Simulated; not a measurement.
# TaCu4 at 2 levels of theory: results, times and hardware

The system is a crystal of composition TaCu4. A run at the r²SCAN level (5 atoms, 12×12×4 k mesh) needed 16 s, on 1 thread of an Intel Xeon 6975P-C (Granite Rapids). Every run below took under a minute.

Starting cell: 5 atoms, space group P-3m1, edges of 2.708, 2.708 and 10.781 Å, angles of 90°, 90° and 120°, 13.69 Å³ per atom. Relaxation of cell and atoms, run with an electronic-structure code. Settings: plane waves to 420 eV with PAW; a 12×12×4 k mesh; no spin polarisation. PBE took 33 s on 1 thread of an Intel Xeon 6975P-C (Granite Rapids). Result: relaxed volume 13.67 Å³/atom, no gap.

Another cell: 5 atoms, space group P-3m1, edges of 2.711, 2.711 and 10.739 Å, angles of 90°, 90° and 120°, 13.67 Å³ per atom. Single point with forces and stress, computed with an electronic-structure code. Settings: plane waves to 500 eV with PAW; a 12×12×4 k mesh; no spin polarisation. r²SCAN took 16 s on 1 thread of an Intel Xeon 6975P-C (Granite Rapids). Result: no gap, pressure −5.1 GPa, largest force 0.060 eV/Å.

The r²SCAN run was launched with `dft run input.yaml --threads 1 --pin off --max-ram 2560MiB --backend cpu --events-out ev --progress --plain --runs-dir out`.

Times are wall-clock times, each measured once on a host shared with other jobs, which makes it rough. The times of the program are those of a development build of December 2026. Results belong to these settings; their convergence is not shown here.
